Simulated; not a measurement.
# What PBE and PBE0 cost for Ga6P4F6

Ga6P4F6 has 16 atoms, and is taken here with a charge of +1 and with spin multiplicity 2. A run at the PBE0-D4/def2-TZVP level (622 basis functions) took 10 s, on one NVIDIA H100 GPU and 2 threads of an AMD EPYC 7R13 (Zen 3).

Neighbour distances include: Ga–Ga 2.47 Å, Ga–P 2.32 to 2.75 Å, Ga–F 1.77 to 2.06 Å, P–P 2.27 to 2.29 Å. No bond of normal length joins Ga5P4F5 and GaF, which come within 2.29 Å. Single points, computed with an electronic-structure code. Settings: def2-TZVP (622 functions); unrestricted; no search from other starts; density fitting. Each run used one NVIDIA H100 GPU and 2 threads of an AMD EPYC 7R13 (Zen 3).
- PBE-D4 (started from an earlier run): 5.5 s; energy −13511.26997 hartree
- PBE0-D4: 10 s; energy −13511.55173 hartree
- r²SCAN0-D4 (started from an earlier run): 11 s; energy −13513.43673 hartree

No ratio to PBE-D4 is drawn for PBE0-D4 or r²SCAN0-D4, because of different settings or a start from an earlier run.

The PBE0-D4 run was launched with `dft run in.yaml --threads 2 --pin off --events-out ev --progress --plain --max-ram 32768MiB --backend cuda --devices 0, --max-vram 18GiB`.

Times are wall-clock times, each measured once on a host shared with other jobs, which makes it rough. Other jobs may have used the GPU too. The times of the program are those of a development build of December 2026. The results hold for the settings shown, and need not be converged.
